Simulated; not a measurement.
# The cost of calculations on Ga2Se3

Ga2Se3 has 5 atoms, and is taken here as neutral and with spin multiplicity 1. A run at the CCSD(T)/def2-SVP level (160 basis functions) took 65 s, on 4 threads of an Arm Neoverse V1, building on an earlier run. Every run below took under five minutes.

Neighbour distances: Se–Se 2.62 Å, Ga–Se 2.24 to 2.58 Å, Ga–Ga 2.92 Å. Single points, computed with an electronic-structure code. Settings: no search from other starts. Each one ran with 4 threads of an Arm Neoverse V1.

| Method | Basis | Energy (hartree) | Correlation energy (hartree) | HOMO–LUMO gap (eV) | Wall time | Notes |
| --- | --- | --- | --- | --- | --- | --- |
| PBE-D4 | def2-TZVP (240 functions) | −11052.89740 | – | 1.69 | 4.1 s | started from an earlier run |
| r²SCAN-D4 | def2-TZVP (240 functions) | −11054.48485 | – | 1.94 | 10 s | started from an earlier run |
| HF | 6-31G (135 functions) | −11044.39307 | – | 7.35 | 2.9 s |  |
| B3LYP-D4 | 6-31G (135 functions) | −11052.93023 | – | 2.87 | 4.0 s |  |
| HSE06-D4 | def2-TZVP (240 functions) | −11053.19879 | – | 2.65 | 12 s | started from an earlier run |
| ωB97X-V | def2-TZVP (240 functions) | −11053.48935 | – | 6.92 | 24 s | started from an earlier run |
| MP2 | def2-TZVP (240 functions) | −11047.40162 | −1.23474 | – | 14 s | 45 frozen orbitals; started from an earlier run |
| RPA@PBE | def2-TZVP (240 functions) | −11047.86303 | −1.81096 | – | 9.5 s | 45 frozen orbitals; started from an earlier run |
| CCSD(T) | def2-SVP (160 functions) | −11045.90028 | −1.12690 | – | 65 s | 45 frozen orbitals; started from an earlier run |

On like hardware and at like settings, B3LYP-D4/6-31G took about 1.4 times as long as HF/6-31G. No ratio to HF/6-31G is drawn for the other higher levels, since the runs differ in settings.

The CCSD(T)/def2-SVP run was launched with `dft run in.yaml --threads 4 --pin off --events-out ev --progress --plain --max-ram 4787MiB`.

Each time is the wall time of a single run on a host shared with other jobs, which makes it rough. The program was a development build of December 2026, and later builds may differ in speed. Results belong to these settings; their convergence is not shown here.
